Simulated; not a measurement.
# What r²SCAN and CCSD(T) cost for C5H11ClO

C5H11ClO (SMILES OCCCCCCl) has 18 atoms, and is taken here as neutral and with spin multiplicity 1. A run at the CCSD(T)/def2-SVP level (157 basis functions) finished in 50 s, on 4 threads of an Arm Neoverse V1.

Neighbour distances include: C–Cl 1.81 Å, C–O 1.41 Å, C–C 1.52 to 1.53 Å, O–H 0.97 Å. Single points, computed with an electronic-structure code. Each one ran with 4 threads of an Arm Neoverse V1.

| Method | Basis | Energy (hartree) | Correlation energy (hartree) | Wall time | Notes |
| --- | --- | --- | --- | --- | --- |
| MP2 | def2-TZVPP (382 functions) | −731.52505 | −1.30408 | 15 s | 11 frozen orbitals |
| CCSD(T) | def2-SVP (157 functions) | −730.90695 | −1.14990 | 50 s | 11 frozen orbitals |

No cost ratio is given, since the runs differ in settings.

Another geometry was used too. Neighbour distances include: C–Cl 1.79 Å, C–O 1.41 Å, C–C 1.52 to 1.53 Å, O–H 0.96 Å. Single point, run with an electronic-structure code. Settings: def2-SVP (157 functions); no search from other starts. r²SCAN-D4 took 2.3 s on 4 threads of an Arm Neoverse V1. Result: energy −732.03788 hartree.

The CCSD(T)/def2-SVP run was launched with `dft run input.yaml --threads 4 --pin off --max-ram 7830MiB --events-out events.jsonl --progress --plain --runs-dir runs`.

Times are wall-clock times, each measured once on a host shared with other jobs, which makes it rough. The program was a development build of December 2026, and later builds may differ in speed. Unless noted, its times include a search for a lower state from other starts. Results belong to these settings; their convergence is not shown here.
